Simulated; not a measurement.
Timings for C2H7InOS: wPBEh and r²SCAN

C2H7InOS (SMILES C[O][In]([CH3])[SH]) has 12 atoms, and is taken here as neutral and with spin multiplicity 3, which need not be its ground state. A run at the r²SCAN+rVV10/ANO-RCC-VTZP level (290 basis functions) took 1.7 min, on one NVIDIA H100 GPU and 2 threads of an AMD EPYC 7R13 (Zen 3). Every run below took under five minutes.

Neighbour distances include: In–S 2.37 Å, In–O 1.99 Å, In–C 2.13 Å, C–O 1.40 Å. Single point with forces, computed with an electronic-structure code. Settings: def2-SVPD (178 functions); unrestricted; core potential. wPBEh took 90 s on 2 threads of an AMD EPYC 7R13 (Zen 3). Result: energy −743.31595 hartree, dipole 2.04 D.

Another geometry was used too. Neighbour distances include: In–S 2.32 Å, In–O 2.02 Å, In–C 2.50 Å, C–O 1.59 Å. No bond of normal length joins C2H6InOS and H, which come within 1.36 Å. The geometry need not be a minimum. Single point with forces, run with an electronic-structure code. Settings: ANO-RCC-VTZP (290 functions); unrestricted; no search from other starts. r²SCAN+rVV10 took 1.7 min on one NVIDIA H100 GPU and 2 threads of an AMD EPYC 7R13 (Zen 3). Result: energy −6435.53953 hartree, dipole 3.89 D.

The r²SCAN+rVV10/ANO-RCC-VTZP run was launched with:
    dft run in.yaml --threads 2 --pin off --events-out ev --progress --plain --max-ram 32768MiB --backend cuda --devices 0, --max-vram 18GiB

Times are wall-clock times, each measured once on a shared host, where other jobs can slow it. Other jobs may have used the GPU too. The times of the program are those of a development build of December 2026. Unless noted, its times include a search for a lower state from other starts. The results hold for the settings shown, and need not be converged.
